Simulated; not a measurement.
# How long does CCSD(T) take for C7H7FO?

C7H7FO (SMILES C#CC1CC(CF)=C1O) has 16 atoms, and is taken here as neutral and with spin multiplicity 1. A run at the CCSD(T)/def2-SVP level (161 basis functions) finished in 4.7 min, on 2 threads of an AMD EPYC (Zen 3). Every run below took under five minutes.

Neighbour distances include: C–F 1.39 Å, C–O 1.33 Å, C–C 1.21 to 1.57 Å, O–H 0.97 Å. Single points, computed with an electronic-structure code. Each one ran with 2 threads of an AMD EPYC (Zen 3).

| Method | Basis | Energy (hartree) | Correlation energy (hartree) | Wall time | Notes |
| --- | --- | --- | --- | --- | --- |
| MP2 | def2-TZVPP (377 functions) | −445.09391 | −1.59138 | 75 s | 9 frozen orbitals |
| CCSD(T) | def2-SVP (161 functions) | −444.37223 | −1.38300 | 4.7 min | 9 frozen orbitals |

No cost ratio is given, since the runs differ in settings.

Another geometry was used too. Neighbour distances include: C–F 1.39 Å, C–O 1.35 Å, C–C 1.20 to 1.56 Å, O–H 0.96 Å. Single point, run with an electronic-structure code. Settings: def2-SVP (161 functions); no search from other starts. r²SCAN-D4 took 6.9 s on 2 threads of an AMD EPYC (Zen 3). Result: energy −445.31517 hartree, HOMO–LUMO gap 5.39 eV.

The CCSD(T)/def2-SVP run was launched with `dft run input.yaml --threads 2 --pin off --max-ram 5220MiB --events-out events.jsonl --progress --plain --runs-dir runs`.

Each time is the wall time of a single run on a host shared with other jobs, which makes it rough. The times of the program are those of a development build of December 2026. Unless noted, its times include a search for a lower state from other starts. The results hold for the settings shown, and need not be converged.
